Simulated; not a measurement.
# The cost of calculations on ZnGeNH2Cl

ZnGeNH2Cl (SMILES [Cl][ZnH-][NH+]=[Ge]) has 6 atoms, and is taken here as neutral and with spin multiplicity 1. A run at the r²SCAN-D4/def2-SVP level (105 basis functions) took 0.98 s, on 2 threads of an Intel Xeon 6975P-C (Granite Rapids).

Neighbour distances include: Zn–Cl 2.11 Å, Ge–N 1.65 Å, Zn–N 2.25 Å, Zn–H 1.48 Å. Single points, computed with an electronic-structure code. Hardware for each run: 2 threads of an Intel Xeon 6975P-C (Granite Rapids).
- r²SCAN-D4 (def2-SVP, 105 functions; no search from other starts): 0.98 s; energy −4371.80220 hartree, HOMO–LUMO gap 2.58 eV
- HF (STO-3G, 52 functions): 0.62 s; energy −4318.44879 hartree

No cost ratio is given, since the runs differ in settings.

The r²SCAN-D4/def2-SVP run was launched with `dft run input.yaml --threads 2 --pin off --max-ram 4350MiB --events-out events.jsonl --progress --plain --runs-dir runs`.

Times are wall-clock times, each measured once on a host shared with other jobs, which makes it rough. The times of the program are those of a development build of December 2026. Unless noted, its times include a search for a lower state from other starts. The results hold for the settings shown, and need not be converged.
